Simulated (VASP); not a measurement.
# NbFe2Al at 2 levels of theory: results, times and hardware

The system is a crystal of composition NbFe2Al. A relaxation of cell and atoms at the r²SCAN level (4 atoms, 10×10×10 k mesh) took 7.5 min in VASP, with 1 MPI rank on an Intel Xeon Platinum 8559C (Emerald Rapids). Every run below took under ten minutes.

Starting cell: 4 atoms, space group Fm-3m, edges of 4.165 Å, angles of 60°, 12.77 Å³ per atom. Relaxations of cell and atoms, computed with VASP 6.6.1. Settings: a 10×10×10 k mesh; no spin polarisation.

| Method | Basis | Relaxed volume (Å³/atom) | Gap (eV) | Wall time | Hardware |
| --- | --- | --- | --- | --- | --- |
| PBE | PAW (Al, Fe, Nb_sv), 600 eV | 12.89 | – | 3.5 min | 1 MPI rank, Intel Xeon Platinum 8375C (Ice Lake) |
| r²SCAN | PAW (Al, Fe, Nb_sv), 660 eV | 12.66 | 0.61 | 7.5 min | 1 MPI rank, Intel Xeon Platinum 8559C (Emerald Rapids) |

No ratio is drawn from the two times, since the runs differ in hardware and settings. The time of r²SCAN includes a first relaxation with PBE, which took 84 s.

Each step of the r²SCAN run was launched with `mpirun -np 1 vasp_std > vasp.out`.

Times are wall-clock times, each measured once on a host shared with other jobs, which makes it rough. Gaps are read on the k mesh, which can miss the band edges. Results belong to these settings; their convergence is not shown here.
